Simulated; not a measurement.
# What r²SCAN and PBE0 cost for BSiHIF

BSiHIF (SMILES FB[Si]I) has 5 atoms, and is taken here as neutral and with spin multiplicity 3, which need not be its ground state. A run at the PBE0/def2-TZVPD level (188 basis functions) needed 14 s, on 1 thread of an Arm Neoverse V2.

Neighbour distances: Si–I 2.51 Å, B–Si 1.90 Å, B–F 1.34 Å, B–H 1.17 Å. Single points, run with an electronic-structure code. Settings: unrestricted. Each run used 1 thread of an Arm Neoverse V2.

| Method | Basis | Energy (hartree) | Wall time | Notes |
| --- | --- | --- | --- | --- |
| r²SCAN-D4 | def2-SVP (77 functions) | −712.33121 | 3.9 s | no search from other starts; core potential |
| HF | STO-3G (47 functions) | −7259.30425 | 0.96 s |  |

No cost ratio is given, since the runs differ in settings.

Another geometry was used too. Neighbour distances: Si–I 2.50 Å, B–Si 2.05 Å, B–F 1.33 Å, B–H 1.22 Å. Single point, computed with an electronic-structure code. Settings: def2-TZVPD (188 functions); unrestricted; core potential. PBE0 took 14 s on 1 thread of an Arm Neoverse V2. Result: energy −712.30305 hartree.

The PBE0/def2-TZVPD run was launched with `dft run input.yaml --threads 1 --pin off --max-ram 2610MiB --events-out events.jsonl --progress --plain --runs-dir runs`.

Times are wall-clock times, each measured once on a shared host, where other jobs can slow it. The times of the program are those of a development build of December 2026. Unless noted, its times include a search for a lower state from other starts. Results belong to these settings; their convergence is not shown here.
